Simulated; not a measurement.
Timings for CH7NOSi2: SVWN5 and CAM-B3LYP

CH7NOSi2 has 12 atoms, and is taken here with a charge of +1 and with spin multiplicity 2. A run at the CAM-B3LYP/6-31G* level (92 basis functions) finished in 7.0 s, on 4 threads of an Arm Neoverse V1.

Neighbour distances include: Si–O 1.67 Å, Si–N 1.71 to 1.72 Å, Si–C 2.21 Å, C–O 1.43 Å. Single point with forces, computed with an electronic-structure code. Settings: def2-SVPD (167 functions); restricted open-shell. SVWN5 took 4.2 s on 4 threads of an Arm Neoverse V1. Result: energy −746.99666 hartree.

Another geometry was used too. Neighbour distances include: Si–O 1.72 Å, Si–N 1.61 to 1.72 Å, C–O 1.63 Å, C–N 1.56 Å. No bond of normal length joins CH6NOSi2 and H, which come within 1.79 Å. The geometry need not be a minimum. Single point with forces, run with an electronic-structure code. Settings: 6-31G* (92 functions); restricted open-shell. CAM-B3LYP took 7.0 s on 4 threads of an Arm Neoverse V1. Result: energy −750.75173 hartree.

The CAM-B3LYP/6-31G* run was launched with:
    dft run in.yaml --threads 4 --pin off --events-out ev --progress --plain --max-ram 10444MiB

Times are wall-clock times, each measured once on a host shared with other jobs, which makes it rough. The program was a development build of December 2026, and later builds may differ in speed. Unless noted, its times include a search for a lower state from other starts. Results belong to these settings; their convergence is not shown here.
